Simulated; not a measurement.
# Be31InS32 at 2 levels of theory: results, times and hardware

The system is a supercell of composition Be31InS32 with a charge of +1 per cell. A run at the HSE06 level (64 atoms, 1×1×1 shifted k mesh) took 2.1 min, on 7 threads of an Arm Neoverse V2.

Cell: 64 atoms, edges of 9.676 Å, angles of 90°, 14.15 Å³ per atom. Single point with forces, populations and analysis of states, run with an electronic-structure code. Settings: plane waves to 420 eV with PAW; a 1×1×1 shifted k mesh; no spin polarisation; symmetry off. HSE06 took 2.1 min on 7 threads of an Arm Neoverse V2. Result: largest force 0.164 eV/Å.

At one k point in this cell, the results of HSE06 may be off.

Starting cell: 64 atoms, edges of 9.676 Å, angles of 90°, 14.15 Å³ per atom. Its atoms' positions may differ from those above. Relaxation of the atoms, computed with an electronic-structure code. Further output: populations. Settings: plane waves to 420 eV with PAW; a 1×1×1 shifted k mesh; no spin polarisation; symmetry off. PBEsol took 23 s on 7 threads of an Arm Neoverse V2. Result: gap 3.64 eV.

The HSE06 run was launched with `dft run in.yaml --threads 7 --pin off --max-ram 13300MiB --runs-dir r --events-out ev --progress --plain`.

Times are wall-clock times, each measured once on a shared host, where other jobs can slow it. The program was a development build of December 2026, and later builds may differ in speed. Gaps lie between the cell's highest filled and lowest empty level on the k mesh. Results belong to these settings; their convergence is not shown here.
